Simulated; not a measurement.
C4H4Cl2O3 at 3 levels of theory: results, times and hardware

C4H4Cl2O3 (SMILES COC(=O)OC=C(Cl)Cl) has 13 atoms, and is taken here as neutral and with spin multiplicity 1. A run at the CCSD(T)/def2-SVP level (154 basis functions) took 50 s, on 4 threads of an Arm Neoverse V2. Every run below took under a minute.

Neighbour distances: C–Cl 1.73 Å, C–O 1.20 to 1.43 Å, C–C 1.34 Å, C–H 1.09 to 1.10 Å. Single points, computed with an electronic-structure code. Each run used 4 threads of an Arm Neoverse V2.

Method   Basis                       Energy (hartree)  Correlation energy (hartree)  Wall time  Notes
MP2      def2-TZVPP (357 functions)  −1299.24714       −1.70320                      11 s       17 frozen orbitals
CCSD(T)  def2-SVP (154 functions)    −1298.20813       −1.43144                      50 s       17 frozen orbitals

No ratio is drawn from the two times, since the runs differ in settings.

Another geometry was used too. Neighbour distances: C–Cl 1.71 Å, C–O 1.20 to 1.42 Å, C–C 1.33 Å, C–H 1.08 to 1.09 Å. Single point, computed with an electronic-structure code. Settings: def2-SVP (154 functions); no search from other starts. r²SCAN-D4 took 1.7 s on 4 threads of an Arm Neoverse V2. Result: energy −1300.05644 hartree.

The CCSD(T)/def2-SVP run was launched with:
    dft run input.yaml --threads 4 --pin off --max-ram 7830MiB --events-out events.jsonl --progress --plain --runs-dir runs

Each time is the wall time of a single run on a host shared with other jobs, which makes it rough. The program was a development build of December 2026, and later builds may differ in speed. Unless noted, its times include a search for a lower state from other starts. The results hold for the settings shown, and need not be converged.
